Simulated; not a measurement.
# CH4CoO4: results and run times by method

CH4CoO4 (SMILES O.[O+]#[C][Co-2]([OH])[OH]) has 10 atoms, and is taken here with a charge of −1 and with spin multiplicity 1. A geometry optimisation at the PBE0-D4/def2-TZVPPD level (332 basis functions) needed 4.7 min, on 4 threads of an AMD EPYC 7571.

Neighbour distances at the start: Co–O 1.84 Å, Co–C 1.65 Å, C–O 1.19 Å, O–H 0.98 to 0.99 Å. No bond of normal length joins H2O and CH2CoO3, which come within 2.04 Å. Geometry optimisations, computed with an electronic-structure code.
- PBE-D4 (def2-SVPD, 178 functions): 27 s on 4 threads of an Arm Neoverse V1; energy −1723.34501 hartree
- HF (def2-SVPD, 178 functions): 2.4 min on 4 threads of an Arm Neoverse V1; energy −1720.56026 hartree
- PBE0-D4 (def2-TZVPPD, 332 functions): 4.7 min on 4 threads of an AMD EPYC 7571; energy −1723.84611 hartree

No ratio to PBE-D4/def2-SVPD is drawn for PBE0-D4/def2-TZVPPD, since the runs differ in hardware and settings.

The PBE0-D4/def2-TZVPPD run was launched with `dft run input.yaml --threads 4 --pin off --max-ram 10240MiB --backend cpu --events-out ev --progress --plain --runs-dir out`.

Each time is the wall time of a single run on a shared host, where other jobs can slow it. The times of the program are those of a development build of December 2026. Unless noted, its times include a search for a lower state from other starts. The results hold for the settings shown, and need not be converged.
